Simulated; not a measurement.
# Timings for CHAlCl2O2: PBE, CCSD(T) and more

CHAlCl2O2 has 7 atoms, and is taken here as neutral and with spin multiplicity 1. A run at the CCSD(T)/def2-TZVPP level (233 basis functions) took 1.8 min, on 4 threads of an Arm Neoverse V2.

Neighbour distances include: Al–Cl 2.08 Å, Al–O 1.89 Å, Al–C 2.21 Å, C–O 1.26 Å. Single points, computed with an electronic-structure code. Each run used 4 threads of an Arm Neoverse V2.

| Method | Basis | Energy (hartree) | Correlation energy (hartree) | HOMO–LUMO gap (eV) | Wall time | Notes |
| --- | --- | --- | --- | --- | --- | --- |
| BLYP-D4 | def2-TZVPP (233 functions) | −1352.31991 | – | – | 1.8 s |  |
| PBE-D4 | def2-TZVPP (233 functions) | −1351.63181 | – | – | 1.7 s |  |
| B97M-V | def2-TZVPP (233 functions) | −1352.00174 | – | – | 9.0 s |  |
| r²SCAN-D4 | def2-TZVPP (233 functions) | −1352.16785 | – | – | 3.9 s |  |
| HF | STO-3G (43 functions) | −1334.11920 | – | – | 0.10 s |  |
| B3LYP-D4 | def2-TZVPP (233 functions) | −1352.39832 | – | – | 2.7 s |  |
| PBE0-D4 | def2-TZVPP (233 functions) | −1351.72588 | – | 7.53 | 3.0 s |  |
| ωB97M-V | def2-TZVPP (233 functions) | −1352.23738 | – | – | 8.0 s |  |
| B2PLYP | def2-TZVPP (233 functions) | −1351.84328 | – | – | 4.4 s | 18 frozen orbitals |
| MP2 | def2-QZVPP (411 functions) | −1350.64856 | −1.14725 | – | 14 s | 18 frozen orbitals |
| RPA@PBE | def2-TZVPP (233 functions) | −1351.03681 | −1.65219 | – | 4.0 s | 18 frozen orbitals |
| CCSD(T) | def2-TZVPP (233 functions) | −1350.59400 | −1.13405 | – | 1.8 min | 18 frozen orbitals |

With matching settings and hardware, B2PLYP/def2-TZVPP took about 2.6 times as long as PBE-D4/def2-TZVPP, RPA@PBE/def2-TZVPP about 2.4 times and CCSD(T)/def2-TZVPP about 64 times. No ratio to PBE-D4/def2-TZVPP is drawn for MP2/def2-QZVPP, since the runs differ in settings.

The CCSD(T)/def2-TZVPP run was launched with `dft run in.yaml --threads 4 --pin off --events-out ev --progress --plain --max-ram 9574MiB`.

Times are wall-clock times, each measured once on a shared host, where other jobs can slow it. The program was a development build of December 2026, and later builds may differ in speed. Unless noted, its times include a search for a lower state from other starts. Results belong to these settings; their convergence is not shown here.
